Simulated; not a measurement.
# COP: results and run times by method

COP (SMILES [C-]1=PO1) has 3 atoms, and is taken here with a charge of −1 and with spin multiplicity 1. A run at the CCSD(T)/def2-TZVPPD level (125 basis functions) needed 34 s, on 1 thread of an Intel Xeon at 2.5 GHz (Skylake/Cascade Lake).

Neighbour distances: P–O 1.81 Å, C–P 1.70 Å, C–O 1.35 Å. Single points, computed with an electronic-structure code. Each run used 1 thread of an Intel Xeon at 2.5 GHz (Skylake/Cascade Lake).
- r²SCAN-D4 (def2-SVPD, 67 functions; no search from other starts): 6.3 s; energy −454.31793 hartree
- HF (STO-3G, 19 functions): 1.4 s; energy −447.83413 hartree

No ratio is drawn from the two times, since the runs differ in settings. A busy host probably lengthened the run of r²SCAN-D4/def2-SVPD.

Another geometry was used too. Neighbour distances: P–O 2.00 Å, C–P 1.81 Å, C–O 1.30 Å. Single point, computed with an electronic-structure code. Settings: def2-TZVPPD (125 functions). CCSD(T) (7 frozen orbitals) took 34 s on 1 thread of an Intel Xeon at 2.5 GHz (Skylake/Cascade Lake). Result: energy −453.99039 hartree, correlation energy −0.58696 hartree.

A busy host probably lengthened the run of CCSD(T).

The CCSD(T)/def2-TZVPPD run was launched with `dft run input.yaml --threads 1 --pin off --max-ram 2610MiB --events-out events.jsonl --progress --plain --runs-dir runs`.

Times are wall-clock times, each measured once on a host shared with other jobs, which makes it rough. The program was a development build of December 2026, and later builds may differ in speed. Unless noted, its times include a search for a lower state from other starts. The results hold for the settings shown, and need not be converged.
